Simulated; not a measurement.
# Timings for Y2AlGe4: PBE and r²SCAN

The system is a crystal of composition Y2AlGe4. A run at the r²SCAN level (7 atoms, 8×8×4 k mesh) took 61 s, on 1 thread of an Arm Neoverse V2.

Cell: 7 atoms, space group P-4m2, edges of 3.991, 3.991 and 9.735 Å, angles of 90°, 22.15 Å³ per atom. Single points with forces and stress, computed with an electronic-structure code. Settings: no spin polarisation. Hardware for each run: 1 thread of an Arm Neoverse V2.
- PBE (plane waves to 420 eV with PAW; 6×6×2 mesh): 12 s; no gap, pressure 0.0 GPa, largest force 0.013 eV/Å
- r²SCAN (plane waves to 500 eV with PAW; 8×8×4 mesh): 61 s; no gap, pressure −0.9 GPa, largest force 0.216 eV/Å

No ratio is drawn from the two times, since the runs differ in settings.

The r²SCAN run was launched with `dft run input.yaml --threads 1 --pin off --max-ram 2560MiB --backend cpu --events-out ev --progress --plain --runs-dir out`.

Times are wall-clock times, each measured once on a host shared with other jobs, which makes it rough. The times of the program are those of a development build of December 2026. The results hold for the settings shown, and need not be converged.
